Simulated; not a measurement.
# The cost of calculations on AlGeN2H2F

AlGeN2H2F (SMILES [F][Al-]12[NH][Ge]1=[NH+]2) has 7 atoms, and is taken here as neutral and with spin multiplicity 3, which need not be its ground state. A run at the PBE0/def2-TZVPD level (229 basis functions) finished in 22 s, on 2 threads of an Intel Xeon Platinum 8375C (Ice Lake). Every run below took under a minute.

Neighbour distances include: Al–Ge 2.65 Å, Ge–N 1.88 Å, Al–F 1.66 Å, Al–N 1.78 Å. Single point, run with an electronic-structure code. Settings: def2-TZVPD (229 functions); unrestricted. PBE0 took 22 s on 2 threads of an Intel Xeon Platinum 8375C (Ice Lake). Result: energy −2529.54385 hartree.

Another geometry was used too. Neighbour distances include: Al–Ge 2.66 Å, Ge–N 1.87 Å, Al–F 1.65 Å, Al–N 1.80 Å. Single point, run with an electronic-structure code. Settings: def2-SVP (102 functions); unrestricted; no search from other starts. r²SCAN-D4 took 3.9 s on 2 threads of an Intel Xeon Platinum 8375C (Ice Lake). Result: energy −2529.39992 hartree.

The PBE0/def2-TZVPD run was launched with `dft run input.yaml --threads 2 --pin off --max-ram 4350MiB --events-out events.jsonl --progress --plain --runs-dir runs`.

Times are wall-clock times, each measured once on a shared host, where other jobs can slow it. The times of the program are those of a development build of December 2026. Unless noted, its times include a search for a lower state from other starts. The results hold for the settings shown, and need not be converged.
